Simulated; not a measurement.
# Timings for Al47N48H: PBE, HSE06 and more

The system is a supercell of composition Al47N48H with a charge of −2 per cell. A run at the HSE06 level (96 atoms, 1×1×1 shifted k mesh) needed 36 s, on one NVIDIA H100 GPU and 4 threads of an AMD EPYC 7R13 (Zen 3), building on an earlier run. Every run below took under a minute.

Cell: 96 atoms, edges of 10.842, 10.842 and 10.035 Å, angles of 90°, 90° and 120°, 10.64 Å³ per atom. Single points with forces, run with an electronic-structure code. Settings: a 1×1×1 shifted k mesh; no spin polarisation. Hardware for each run: one NVIDIA H100 GPU and 4 threads of an AMD EPYC 7R13 (Zen 3).

| Method | Basis | Gap (eV) | Largest force (eV/Å) | Wall time | Notes |
| --- | --- | --- | --- | --- | --- |
| PBE | PAW (an earlier set), 420 eV | 3.99 | 0.022 | 8.0 s | started from an earlier run |
| r²SCAN | PAW (an earlier set), 500 eV | 4.55 | 0.275 | 6.5 s |  |
| HSE06 | PAW (an earlier set), 420 eV | 5.31 | 0.332 | 36 s | started from an earlier run; also populations and analysis of states |

No ratio to PBE is drawn for r²SCAN or HSE06, since the runs differ in settings. From PBE to HSE06 the gap goes from 3.99 to 5.31 eV.

Each time is the wall time of a single run on a host shared with other jobs, which makes it rough. Other jobs may have used the GPU too. The program was a development build of December 2026, and later builds may differ in speed. Gaps lie between the cell's highest filled and lowest empty level on the k mesh. The results hold for the settings shown, and need not be converged.
